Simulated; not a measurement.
# SnO2 at 6 levels of theory: results, times and hardware

SnO2 has 3 atoms, and is taken here as neutral and with spin multiplicity 1. A run at the CCSD(T)/def2-TZVPP level (112 basis functions) needed 4.8 s, on 2 threads of an Arm Neoverse V2, building on an earlier run. Every run below took under ten seconds.

Neighbour distances: Sn–O 2.00 Å, O–O 1.55 Å. Single points, run with an electronic-structure code. Settings: no search from other starts; core potential; started from an earlier run. Each one ran with 2 threads of an Arm Neoverse V2.
- PBE-D4 (def2-TZVP, 112 functions; also forces): 1.0 s; energy −364.59627 hartree, HOMO–LUMO gap 1.53 eV, dipole 4.62 D
- r²SCAN-D4 (def2-TZVP, 112 functions): 1.8 s; energy −364.74270 hartree, HOMO–LUMO gap 1.94 eV
- HSE06-D4 (def2-TZVP, 112 functions): 1.2 s; energy −364.56701 hartree, HOMO–LUMO gap 3.03 eV
- PBE0-D4 (def2-TZVP, 112 functions): 1.4 s; energy −364.57443 hartree, HOMO–LUMO gap 3.81 eV
- B2PLYP (def2-TZVP, 112 functions; 6 frozen orbitals): 2.0 s; energy −364.43651 hartree
- CCSD(T) (def2-TZVPP, 112 functions; 6 frozen orbitals): 4.8 s; energy −363.83434 hartree, correlation energy −0.81113 hartree

No ratio to PBE-D4/def2-TZVP is drawn for the higher levels, since the runs differ in settings.

The CCSD(T)/def2-TZVPP run was launched with `dft run in.yaml --threads 2 --pin off --events-out ev --progress --plain --max-ram 4352MiB`.

Times are wall-clock times, each measured once on a shared host, where other jobs can slow it. The times of the program are those of a development build of December 2026. Results belong to these settings; their convergence is not shown here.
